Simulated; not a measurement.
# C4H10BN at 2 levels of theory: results, times and hardware

C4H10BN (SMILES C=CCBNC) has 16 atoms, and is taken here as neutral and with spin multiplicity 1. A run at the r²SCAN-D4/def2-SVP level (134 basis functions) took 1.6 s, on 4 threads of an Arm Neoverse V1. Every run below took under ten seconds.

Neighbour distances include: C–N 1.44 Å, C–C 1.32 to 1.49 Å, B–N 1.38 Å, B–C 1.60 Å. Single points, run with an electronic-structure code. Each one ran with 4 threads of an Arm Neoverse V1.
- r²SCAN-D4 (def2-SVP, 134 functions; no search from other starts): 1.6 s; energy −237.73176 hartree
- HF (STO-3G, 40 functions): 0.14 s; energy −233.56910 hartree

No cost ratio is given, since the runs differ in settings.

The r²SCAN-D4/def2-SVP run was launched with `dft run input.yaml --threads 4 --pin off --max-ram 7830MiB --events-out events.jsonl --progress --plain --runs-dir runs`.

Times are wall-clock times, each measured once on a host shared with other jobs, which makes it rough. The times of the program are those of a development build of December 2026. Unless noted, its times include a search for a lower state from other starts. Results belong to these settings; their convergence is not shown here.
